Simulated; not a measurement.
# Timings for C2H8BNO: PBE, CCSD(T) and more

C2H8BNO has 13 atoms, and is taken here as neutral and with spin multiplicity 1. A run at the CCSD(T)/def2-TZVPP level (267 basis functions) needed 55 s, on 8 threads of an Intel Xeon Platinum 8488C (Sapphire Rapids). Every run below took under a minute.

Neighbour distances include: C–O 1.45 Å, B–O 1.43 Å, B–N 1.65 Å, B–C 1.54 to 1.59 Å. The geometry need not be a minimum. Single points, computed with an electronic-structure code. Hardware for each run: 8 threads of an Intel Xeon Platinum 8488C (Sapphire Rapids).

| Method | Basis | Energy (hartree) | Correlation energy (hartree) | HOMO–LUMO gap (eV) | Wall time | Notes |
| --- | --- | --- | --- | --- | --- | --- |
| LDA | def2-TZVPP (267 functions) | −233.94080 | – | – | 0.65 s |  |
| PBE-D4 | def2-TZVPP (267 functions) | −235.67890 | – | – | 0.90 s |  |
| B97M-V | def2-TZVPP (267 functions) | −235.95431 | – | – | 2.7 s |  |
| r²SCAN-D4 | def2-TZVPP (267 functions) | −235.83943 | – | – | 1.5 s |  |
| HF | STO-3G (33 functions) | −231.43966 | – | – | 0.10 s |  |
| B3LYP-D4 | def2-TZVPP (267 functions) | −235.99616 | – | – | 1.1 s |  |
| PBE0-D4 | def2-TZVPP (267 functions) | −235.70133 | – | 6.29 | 1.2 s |  |
| ωB97M-V | def2-TZVPP (267 functions) | −235.86641 | – | – | 2.7 s |  |
| PBE-QIDH | def2-TZVPP (267 functions) | −235.66251 | – | – | 2.4 s | 5 frozen orbitals |
| MP2 | def2-QZVPP (525 functions) | −235.49270 | −0.98581 | – | 11 s | 5 frozen orbitals |
| RPA@PBE | def2-TZVPP (267 functions) | −235.94124 | −1.49474 | – | 2.6 s | 5 frozen orbitals |
| CCSD(T) | def2-TZVPP (267 functions) | −235.49354 | −0.99764 | – | 55 s | 5 frozen orbitals |

On like hardware and at like settings, PBE-QIDH/def2-TZVPP took about as long as B97M-V/def2-TZVPP, RPA@PBE/def2-TZVPP about as long and CCSD(T)/def2-TZVPP about 20 times as long. No ratio to B97M-V/def2-TZVPP is drawn for MP2/def2-QZVPP, since the runs differ in settings.

The CCSD(T)/def2-TZVPP run was launched with `dft run in.yaml --threads 8 --pin off --events-out ev --progress --plain --max-ram 19148MiB`.

Each time is the wall time of a single run on a shared host, where other jobs can slow it. The program was a development build of December 2026, and later builds may differ in speed. Unless noted, its times include a search for a lower state from other starts. The results hold for the settings shown, and need not be converged.
